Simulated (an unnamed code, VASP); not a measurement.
# ZrZn2Te4 at 2 levels of theory: results, times and hardware

The system is a crystal of composition ZrZn2Te4. A relaxation of cell and atoms at the r²SCAN+rVV10 level (7 atoms, 4×4×4 k mesh) finished in 69 min in VASP, with 1 MPI rank on an Intel Xeon (Emerald Rapids).

Starting cell: 7 atoms, space group P-42m, edges of 6.020, 6.020 and 6.087 Å, angles of 90°, 31.52 Å³ per atom. Relaxation of cell and atoms, computed with VASP 6.6.1. Settings: plane waves to 550 eV with PAW (Te, Zn, Zr_sv); a 4×4×4 k mesh; no spin polarisation. r²SCAN+rVV10 took 69 min with 1 MPI rank on an Intel Xeon (Emerald Rapids). Result: relaxed volume 32.40 Å³/atom, gap 0.80 eV.

The time of r²SCAN+rVV10 includes a first relaxation with PBE, which took 13 min.

Starting cell: 7 atoms, space group P1, edges of 6.053, 6.067 and 5.980 Å, angles of 90.4°, 89.5° and 89.6°, 31.37 Å³ per atom. Relaxation of cell and atoms, run with the unnamed code. Further output: fields on a grid. Settings: plane waves to 420 eV with PAW; a 4×4×4 k mesh; no spin polarisation; PBEsol. Result: relaxed volume 31.50 Å³/atom, gap 0.46 eV.

Each step of the r²SCAN+rVV10 run was launched with `mpirun -np 1 vasp_std > vasp.out`.

Times are wall-clock times, each measured once on a host shared with other jobs, which makes it rough. Gaps are read on the k mesh, which can miss the band edges. Results belong to these settings; their convergence is not shown here.
